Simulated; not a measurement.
# What PBE and CCSD(T) cost for CH5B2Cl

CH5B2Cl has 9 atoms, and is taken here as neutral and with spin multiplicity 1. A run at the CCSD(T)/def2-TZVPP level (205 basis functions) took 65 s, on 2 threads of an Arm Neoverse V1. Every run below took under five minutes.

Neighbour distances include: B–Cl 1.76 Å, B–C 1.56 Å, B–B 1.66 Å, C–H 1.09 to 1.10 Å. Single points, run with an electronic-structure code. Settings: def2-TZVPP (205 functions). Hardware for each run: 2 threads of an Arm Neoverse V1.

| Method | Energy (hartree) | Correlation energy (hartree) | HOMO–LUMO gap (eV) | Wall time | Notes |
| --- | --- | --- | --- | --- | --- |
| PBE-D4 | −550.72826 | – | – | 2.2 s |  |
| r²SCAN-D4 | −550.96953 | – | – | 4.5 s |  |
| B3LYP-D4 | −551.10312 | – | – | 2.7 s |  |
| PBE0-D4 | −550.78962 | – | 6.25 | 3.0 s |  |
| ωB97M-V | −550.98154 | – | – | 9.0 s |  |
| CCSD(T) | −550.34124 | −0.63719 | – | 65 s | 8 frozen orbitals |

On like hardware and at like settings, r²SCAN-D4 took about 2.0 times as long as PBE-D4, ωB97M-V about 4.1 times and CCSD(T) about 29 times.

The CCSD(T) run was launched with `dft run in.yaml --threads 2 --pin off --events-out ev --progress --plain --max-ram 4352MiB`.

Times are wall-clock times, each measured once on a host shared with other jobs, which makes it rough. The program was a development build of December 2026, and later builds may differ in speed. Unless noted, its times include a search for a lower state from other starts. The results hold for the settings shown, and need not be converged.
